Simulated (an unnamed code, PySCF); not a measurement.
# CH7GeSi at 14 levels of theory: results, times and hardware

CH7GeSi (SMILES [CH3][GeH][SiH3]) has 10 atoms, and is taken here as neutral and with spin multiplicity 2. A run at the CCSD(T)/def2-TZVPP level (219 basis functions) took 2.7 min in the unnamed code, on 4 threads of an Intel Xeon Platinum 8488C (Sapphire Rapids).

Neighbour distances include: Ge–Si 2.37 Å, Ge–C 1.96 Å, Ge–H 1.55 Å, Si–H 1.49 Å. Single points, computed with the unnamed code. Settings: unrestricted. Hardware for each run: 4 threads of an Intel Xeon Platinum 8488C (Sapphire Rapids).

| Method | Basis | Energy (hartree) | Correlation energy (hartree) | Dipole (D) | Wall time | Notes |
| --- | --- | --- | --- | --- | --- | --- |
| LDA | def2-TZVPP (219 functions) | −2404.04629 | – | – | 1.2 s |  |
| BLYP-D4 | def2-TZVPP (219 functions) | −2408.83076 | – | – | 2.5 s |  |
| B97M-V | def2-TZVPP (219 functions) | −2408.33618 | – | – | 7.0 s |  |
| r²SCAN-D4 | def2-TZVPP (219 functions) | −2408.73837 | – | 0.90 | 4.9 s | also forces |
| CAM-B3LYP-D4 | def2-TZVPP (219 functions) | −2408.90258 | – | – | 3.8 s |  |
| HSE06-D4 | def2-TZVPP (219 functions) | −2408.35765 | – | – | 3.9 s |  |
| PBE0-D4 | def2-TZVPP (219 functions) | −2408.36725 | – | – | 3.4 s |  |
| PBE-QIDH | def2-TZVPP (219 functions) | −2407.94185 | – | – | 4.3 s | 15 frozen orbitals |
| MP2 | def2-QZVPP (426 functions) | −2407.12921 | −0.83350 | – | 21 s | 15 frozen orbitals |
| RPA@PBE | def2-TZVPP (219 functions) | −2407.16067 | −0.97231 | – | 4.0 s | 15 frozen orbitals |
| CCSD(T) | def2-TZVPP (219 functions) | −2406.85948 | −0.61663 | – | 2.7 min | 15 frozen orbitals |

No ratio to LDA/def2-TZVPP is drawn for the higher levels, because of different settings or searches for a lower state.

Neighbour distances include: Ge–Si 2.37 Å, Ge–C 1.96 Å, Ge–H 1.55 Å, Si–H 1.49 Å. Single points with forces, computed with PySCF 2.14.0. Settings: def2-SVP (99 functions); unrestricted. Hardware for each run: 1 thread of an Intel Xeon Platinum 8259CL (Cascade Lake).

| Method | Energy (hartree) | Dipole (D) |
| --- | --- | --- |
| BLYP | −2408.39385 | 0.94 |
| HF | −2405.83062 | 0.79 |
| PBE0 | −2407.95211 | 0.91 |

The CCSD(T)/def2-TZVPP run was launched with `dft run in.yaml --threads 4 --pin off --events-out ev --progress --plain --max-ram 10444MiB`.

Each time is the wall time of a single run on a shared host, where other jobs can slow it. The times of the unnamed code are those of a development build of December 2026. Unless noted, its times include a search for a lower state from other starts. Results belong to these settings; their convergence is not shown here.
